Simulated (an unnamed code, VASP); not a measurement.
# Tl2SnCl6: PBEsol and r²SCAN

The system is a crystal of composition Tl2SnCl6. A relaxation of cell and atoms at the r²SCAN+rVV10 level (9 atoms, 6×6×4 k mesh) needed 6.5 min in the unnamed code, on 4 threads of an Arm Neoverse V1.

Starting cell: 9 atoms, space group C2, edges of 7.106, 7.106 and 9.321 Å, angles of 113.8°, 113.8° and 43.2°, 32.24 Å³ per atom. Relaxation of cell and atoms, computed with the unnamed code. Settings: plane waves to 500 eV with PAW; a 6×6×4 k mesh; no spin polarisation. r²SCAN+rVV10 took 6.5 min on 4 threads of an Arm Neoverse V1. Result: relaxed volume 31.00 Å³/atom, no gap.

The cell is the same as at the start above. Single point with forces and stress, run with VASP 6.6.1. Settings: plane waves to 500 eV with PAW (Cl, Sn_d, Tl_d); a 6×6×4 k mesh; no spin polarisation; PBEsol with 1 MPI rank on an Intel Xeon (Emerald Rapids). Result: no gap, pressure −0.1 GPa, largest force 0.008 eV/Å.

The r²SCAN+rVV10 run was launched with `dft run input.yaml --threads 4 --pin off --max-ram 4608MiB --backend cpu --events-out ev --progress --plain --runs-dir out`.

Times are wall-clock times, each measured once on a host shared with other jobs, which makes it rough. The unnamed code was a development build of December 2026, and later builds may differ in speed. Results belong to these settings; their convergence is not shown here.
